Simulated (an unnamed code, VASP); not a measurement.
# LiScSe2: results and run times by method

The system is a crystal of composition LiScSe2.

Cell: 4 atoms, space group P4/mmm, edges of 3.898, 3.898 and 5.285 Å, angles of 90°, 20.07 Å³ per atom. Single points with optical spectra, run with the unnamed code. Settings: a 6×6×4 k mesh; no spin polarisation. Each run used 4 threads of an Intel Xeon Platinum 8488C (Sapphire Rapids).

| Method | Basis | Gap (eV) | Wall time | Notes |
| --- | --- | --- | --- | --- |
| LDA | PAW, 420 eV | none | 2.0 min | also fields on a grid |
| PBE | PAW, 420 eV | none | 2.4 min |  |
| r²SCAN | PAW, 500 eV | 0.14 | 3.0 min |  |

No ratio to PBE is drawn for r²SCAN, since the runs differ in settings.

The starting cell is the same as above. Relaxation of cell and atoms, run with VASP 6.6.1. Settings: plane waves to 750 eV with PAW (Li_sv, Sc_sv, Se); a 4×4×4 k mesh; no spin polarisation. HSE06 result: relaxed volume 19.98 Å³/atom, gap 0.62 eV.

Each step of the HSE06 run was launched with `mpirun -np 4 vasp_std > vasp.out`.

Each time is the wall time of a single run on a host shared with other jobs, which makes it rough. The times of the unnamed code are those of a development build of December 2026. Gaps are read on the k mesh, which can miss the band edges. The results hold for the settings shown, and need not be converged.
